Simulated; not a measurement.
# The cost of calculations on Ir36F

The system is a supercell of composition Ir36F. A run at the r²SCAN level (37 atoms, 2×2×2 k mesh) needed 8.5 s, on one NVIDIA H100 GPU and 2 threads of an AMD EPYC 7R13 (Zen 3). Every run below took under a minute.

Cell: 37 atoms, edges of 8.210, 8.210 and 10.946 Å, angles of 60°, 14.10 Å³ per atom. Single points with forces, run with an electronic-structure code. Settings: a 2×2×2 k mesh; no spin polarisation. Each one ran with one NVIDIA H100 GPU and 2 threads of an AMD EPYC 7R13 (Zen 3).
- LDA (plane waves to 420 eV with PAW (an earlier set)): 16 s; no gap, largest force 0.090 eV/Å
- PBEsol (plane waves to 420 eV with PAW (an earlier set)): 7.3 s; no gap, largest force 0.060 eV/Å
- r²SCAN (plane waves to 500 eV with PAW (an earlier set)): 8.5 s; no gap, largest force 0.116 eV/Å

No ratio to LDA is drawn for r²SCAN, since the runs differ in settings.

Times are wall-clock times, each measured once on a host shared with other jobs, which makes it rough. Other jobs may have used the GPU too. The program was a development build of December 2026, and later builds may differ in speed. The 2×2×2 mesh is coarse, and a denser one would cost more. Results belong to these settings; their convergence is not shown here.
